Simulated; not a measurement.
# Li2MgN2H2: results and run times by method

The system is a periodic cell of composition Li2MgN2H2. A run at the r²SCAN level (28 atoms, 6×3×5 k mesh) needed 1.8 min, on 1 thread of an Arm Neoverse V1.

Cell: 28 atoms, space group Pbcn, edges of 5.137, 9.768 and 5.236 Å, angles of 90°, 9.38 Å³ per atom. Single points with forces, stress, populations and field gradients, computed with an electronic-structure code. Settings: a 6×3×5 k mesh; no spin polarisation. Each one ran with 1 thread of an Arm Neoverse V1.

| Method | Basis | Gap (eV) | Pressure (GPa) | Largest force (eV/Å) | Wall time |
| --- | --- | --- | --- | --- | --- |
| PBE | PAW, 420 eV | 2.32 | −0.6 | 0.106 | 57 s |
| r²SCAN | PAW, 500 eV | 2.84 | −2.9 | 0.296 | 1.8 min |

No cost ratio is given, since the runs differ in settings.

The r²SCAN run was launched with `dft run input.yaml --threads 1 --pin off --max-ram 2560MiB --backend cpu --events-out ev --progress --plain --runs-dir out`.

Times are wall-clock times, each measured once on a shared host, where other jobs can slow it. The times of the program are those of a development build of December 2026. Gaps are read on the k mesh, which can miss the band edges. The results hold for the settings shown, and need not be converged.
